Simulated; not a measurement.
# What PBE and MP2 cost for Ir20

Ir20 has 20 atoms, and is taken here as neutral and with spin multiplicity 1. A run at the MP2/def2-SVP level (640 basis functions) finished in 3.9 min, on one NVIDIA H100 GPU and 4 threads of an AMD EPYC 7R13 (Zen 3), building on an earlier run. Every run below took under five minutes.

Neighbour distances: Ir–Ir 2.48 to 2.86 Å. Single points, computed with an electronic-structure code. Settings: no search from other starts; core potential; started from an earlier run. Each run used one NVIDIA H100 GPU and 4 threads of an AMD EPYC 7R13 (Zen 3).

| Method | Basis | Energy (hartree) | Correlation energy (hartree) | HOMO–LUMO gap (eV) | Dipole (D) | Wall time | Notes |
| --- | --- | --- | --- | --- | --- | --- | --- |
| PBE-D4 | def2-TZVP (800 functions) | −2089.30390 | – | 0.08 | 0.01 | 56 s | density fitting; also forces |
| r²SCAN-D4 | def2-TZVP (800 functions) | −2088.98771 | – | 0.16 | – | 45 s | density fitting |
| PBE0-D4 | def2-TZVP (800 functions) | −2087.55980 | – | 1.18 | – | 83 s | density fitting |
| PBE-QIDH | def2-TZVP (800 functions) | −2084.56397 | – | – | – | 2.7 min | no frozen orbitals; density fitting |
| MP2 | def2-SVP (640 functions) | −2078.51290 | −10.51610 | – | – | 3.9 min | no frozen orbitals |

No ratio to PBE-D4/def2-TZVP is drawn for the higher levels, since the runs differ in settings.

The MP2/def2-SVP run was launched with `dft run in.yaml --threads 4 --pin off --events-out ev --progress --plain --max-ram 66560MiB --backend cuda --devices 0, --max-vram 37GiB`.

Each time is the wall time of a single run on a host shared with other jobs, which makes it rough. Other jobs may have used the GPU too. The program was a development build of December 2026, and later builds may differ in speed. The results hold for the settings shown, and need not be converged.
